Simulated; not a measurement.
# What LDA and PBE0-DH cost for C5H9AlO4

C5H9AlO4 has 19 atoms, and is taken here with a charge of −1 and with spin multiplicity 2. A run at the PBE0-DH/def2-TZVP level (370 basis functions) needed 9.5 s, on one NVIDIA H100 GPU and 4 threads of an AMD EPYC 7R13 (Zen 3).

Neighbour distances include: Al–O 1.70 to 1.82 Å, C–O 1.27 Å, C–C 1.39 to 1.49 Å, O–H 0.95 Å. Single point with forces, computed with an electronic-structure code. Settings: x2c-TZVPPall (447 functions); unrestricted; scalar-relativistic. LDA took 9.0 s on one NVIDIA H100 GPU and 4 threads of an AMD EPYC 7R13 (Zen 3). Result: energy −735.45411 hartree.

Another geometry was used too. Neighbour distances include: Al–O 1.32 to 1.91 Å, C–O 1.24 to 1.38 Å, C–C 1.35 to 1.50 Å, O–H 0.93 to 0.95 Å. No bond of normal length joins C5H8AlO4 and H, which come within 1.37 Å. The geometry need not be a minimum. Single point with forces, computed with an electronic-structure code. Settings: def2-TZVP (370 functions); unrestricted; density fitting. PBE0-DH (14 frozen orbitals) took 9.5 s on one NVIDIA H100 GPU and 4 threads of an AMD EPYC 7R13 (Zen 3). Result: energy −738.76696 hartree.

The PBE0-DH/def2-TZVP run was launched with `dft run in.yaml --threads 4 --pin off --events-out ev --progress --plain --max-ram 46080MiB --backend cuda --devices 0, --max-vram 37GiB`.

Times are wall-clock times, each measured once on a shared host, where other jobs can slow it. Other jobs may have used the GPU too. The times of the program are those of a development build of December 2026. Unless noted, its times include a search for a lower state from other starts. The results hold for the settings shown, and need not be converged.
